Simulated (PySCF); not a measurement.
# Timings for C5H9S: CAM-B3LYP and PBE0

C5H9S (SMILES CCC1([S-])CC1) has 15 atoms, and is taken here with a charge of −1 and with spin multiplicity 1. An NMR calculation at the PBE0/pcSseg-1 level (154 basis functions) needed 19 s in PySCF, on 1 thread of an Arm Neoverse V2. Every run below took under a minute.

Neighbour distances: C–S 1.78 Å, C–C 1.50 to 1.52 Å, C–H 1.08 to 1.10 Å. NMR calculations with field gradients, computed with PySCF 2.14.0 (with in-house routines). Settings: density fitting. Each one ran with 1 thread of an Arm Neoverse V2.

| Method | Basis | Mean C shielding (ppm) | Mean H shielding (ppm) | HOMO–LUMO gap (eV) | Wall time | Notes |
| --- | --- | --- | --- | --- | --- | --- |
| CAM-B3LYP | cc-pVDZ (133 functions) | 170.1 | 31.16 | 7.35 | 14 s |  |
| PBE0 | pcSseg-1 (154 functions) | 159.4 | 31.03 | 4.95 | 19 s | also a triplet excitation and fields on a grid |

No cost ratio is given, since the runs differ in settings.

Each time is the wall time of a single run on a host shared with other jobs, which makes it rough. The results hold for the settings shown, and need not be converged.
